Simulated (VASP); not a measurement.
# Timings for B3H5: LDA and r²SCAN

The system is a periodic cell of composition B3H5. A run at the r²SCAN level (32 atoms, 6×6×4 k mesh) needed 74 min in VASP, with 1 MPI rank on an Intel Xeon Platinum 8375C (Ice Lake).

Cell: 32 atoms, space group Cmc2_1, edges of 6.041, 6.041 and 8.597 Å, angles of 90°, 90° and 101.4°, 9.61 Å³ per atom. Single points with forces, stress and field gradients, computed with VASP 6.6.1. Settings: plane waves to 520 eV with PAW (B, H); a 6×6×4 k mesh; no spin polarisation. Each one ran with 1 MPI rank on an Intel Xeon Platinum 8375C (Ice Lake).
- LDA: 20 min; gap 3.70 eV, pressure −1.0 GPa, largest force 0.754 eV/Å
- r²SCAN: 74 min; gap 4.17 eV, pressure −0.1 GPa, largest force 0.022 eV/Å

No cost ratio is given, since the runs differ in settings. From LDA to r²SCAN the gap goes from 3.70 to 4.17 eV. The time of r²SCAN includes a first step with PBE, which took 18 min.

Each step of the r²SCAN run was launched with `mpirun -np 1 vasp_std > vasp.out`.

Times are wall-clock times, each measured once on a shared host, where other jobs can slow it. Gaps are read on the k mesh, which can miss the band edges. Results belong to these settings; their convergence is not shown here.
